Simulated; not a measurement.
# NaCu3O4: results and run times by method

The system is a crystal of composition NaCu3O4. A relaxation of cell and atoms at the r²SCAN+rVV10 level (8 atoms, 8×8×8 k mesh) finished in 76 s, on 4 threads of an Arm Neoverse V2. Every run below took under five minutes.

Starting cell: 8 atoms, space group R3m, edges of 11.215 Å, angles of 16.1°, 11.87 Å³ per atom. Relaxation of cell and atoms, computed with an electronic-structure code. Settings: plane waves to 500 eV with PAW; an 8×8×8 k mesh; no spin polarisation. r²SCAN+rVV10 took 76 s on 4 threads of an Arm Neoverse V2. Result: relaxed volume 11.81 Å³/atom, no gap.

Starting cell: 8 atoms, space group R3m, edges of 11.149 Å, angles of 17.3°, 13.34 Å³ per atom. Relaxation of cell and atoms, run with an electronic-structure code. Settings: plane waves to 420 eV with PAW; an 8×8×8 k mesh; no spin polarisation. PBEsol took 91 s on 4 threads of an Arm Neoverse V2. Result: relaxed volume 11.87 Å³/atom, no gap.

The r²SCAN+rVV10 run was launched with `dft run input.yaml --threads 4 --pin off --max-ram 4608MiB --backend cpu --events-out ev --progress --plain --runs-dir out`.

Each time is the wall time of a single run on a host shared with other jobs, which makes it rough. The times of the program are those of a development build of December 2026. The results hold for the settings shown, and need not be converged.
